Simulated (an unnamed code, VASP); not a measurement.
# Timings for LiV: r²SCAN

The system is a crystal of composition LiV. A run at the r²SCAN level (4 atoms, 4×4×4 k mesh) took 24 s in the unnamed code, on 1 thread of an Arm Neoverse V1.

Cell: 4 atoms, space group Fd-3m, edges of 4.960 Å, angles of 60°, 21.58 Å³ per atom. Single point with forces, stress and populations, computed with the unnamed code. Settings: plane waves to 500 eV with PAW; a 4×4×4 k mesh; spin-polarised. r²SCAN took 24 s on 1 thread of an Arm Neoverse V1. Result: no gap, pressure −6.8 GPa, net moment 6.76 μB.

Another cell: 4 atoms, space group Fd-3m, edges of 4.110 Å, angles of 60°, 12.27 Å³ per atom. Single point with populations and fields on a grid, computed with VASP 6.6.1. Settings: plane waves to 750 eV with PAW (Li_sv, V_sv); a 7×7×7 k mesh; spin-polarised; PBE. Result: no gap, pressure 13.4 GPa.

The r²SCAN run was launched with `dft run input.yaml --threads 1 --pin off --max-ram 2560MiB --backend cpu --events-out ev --progress --plain --runs-dir out`.

Times are wall-clock times, each measured once on a host shared with other jobs, which makes it rough. The unnamed code was a development build of December 2026, and later builds may differ in speed. Some runs may not have reached the lowest state. The results hold for the settings shown, and need not be converged.
